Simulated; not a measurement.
# GaAl2As3 at 3 levels of theory: results, times and hardware

The system is a crystal of composition GaAl2As3. A run at the HSE06 level (6 atoms, 4×4×4 k mesh) needed 58 s, on 4 threads of an Arm Neoverse V1. Every run below took under five minutes.

Cell: 6 atoms, space group I-4m2, edges of 8.967 Å, angles of 154.1°, 154.1° and 36.9°, 22.84 Å³ per atom. Single points with forces and stress, run with an electronic-structure code. Settings: no spin polarisation.

| Method | Basis | k mesh | Gap (eV) | Pressure (GPa) | Largest force (eV/Å) | Wall time | Hardware |
| --- | --- | --- | --- | --- | --- | --- | --- |
| PBE | PAW, 420 eV | 6×6×6 | 1.29 | 2.2 | 0.059 | 4.8 s | 4 threads, Arm Neoverse V1 |
| r²SCAN | PAW, 500 eV | 8×8×8 | 1.75 | 0.0 | 0.000 | 34 s | 2 threads, Arm Neoverse V1 |
| HSE06 | PAW, 420 eV | 4×4×4 | 2.07 | 0.4 | 0.032 | 58 s | 4 threads, Arm Neoverse V1 |

No ratio to PBE is drawn for r²SCAN or HSE06, since the runs differ in hardware or settings.

Starting cell: 6 atoms, space group I-4m2, edges of 9.060 Å, angles of 154.1°, 154.1° and 36.9°, 23.57 Å³ per atom. Relaxation of cell and atoms, run with an electronic-structure code. Settings: plane waves to 500 eV with PAW; an 8×8×8 k mesh; no spin polarisation. r²SCAN took 1.9 min on 4 threads of an Intel Xeon at 2.5 GHz (Skylake/Cascade Lake). Result: relaxed volume 22.84 Å³/atom, gap 1.75 eV.

The HSE06 run was launched with `dft run input.yaml --threads 4 --pin off --max-ram 4608MiB --backend cpu --events-out ev --progress --plain --runs-dir out`.

Times are wall-clock times, each measured once on a host shared with other jobs, which makes it rough. The program was a development build of December 2026, and later builds may differ in speed. Gaps are read on the k mesh, which can miss the band edges. The results hold for the settings shown, and need not be converged.
